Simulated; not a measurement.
# Si2Se4: results and run times by method

Si2Se4 has 6 atoms, and is taken here with a charge of +1 and with spin multiplicity 2. A run at the RPA@PBE/def2-TZVP level (266 basis functions) took 17 s, on 4 threads of an Arm Neoverse V2, building on an earlier run.

Neighbour distances: Se–Se 2.42 Å, Si–Se 2.08 to 2.53 Å. Single points, run with an electronic-structure code. Settings: unrestricted; no search from other starts. Each run used 4 threads of an Arm Neoverse V2.

| Method | Basis | Energy (hartree) | Correlation energy (hartree) | Wall time | Notes |
| --- | --- | --- | --- | --- | --- |
| LDA | def2-TZVP (266 functions) | −10169.12462 | – | 4.5 s | started from an earlier run |
| PBE-D4 | def2-TZVP (266 functions) | −10183.37199 | – | 11 s | started from an earlier run; also forces |
| r²SCAN-D4 | def2-TZVP (266 functions) | −10184.97607 | – | 23 s | started from an earlier run |
| HF | STO-3G (90 functions) | −10065.36510 | – | 3.1 s |  |
| PBE0-D4 | def2-TZVP (266 functions) | −10183.70327 | – | 24 s | started from an earlier run |
| B2PLYP | def2-TZVP (266 functions) | −10183.30463 | – | 30 s | 46 frozen orbitals; started from an earlier run |
| MP2 | def2-TZVP (266 functions) | −10178.34176 | −1.25039 | 25 s | 46 frozen orbitals; started from an earlier run |
| RPA@PBE | def2-TZVP (266 functions) | −10178.87351 | −1.90989 | 17 s | 46 frozen orbitals; started from an earlier run |

No ratio to PBE-D4/def2-TZVP is drawn for the higher levels, since the runs differ in settings. ⟨S²⟩ of the unrestricted determinant reaches 1.29, against 0.75 for a pure spin state.

The RPA@PBE/def2-TZVP run was launched with `dft run in.yaml --threads 4 --pin off --events-out ev --progress --plain --max-ram 4787MiB`.

Times are wall-clock times, each measured once on a host shared with other jobs, which makes it rough. The times of the program are those of a development build of December 2026. The results hold for the settings shown, and need not be converged.
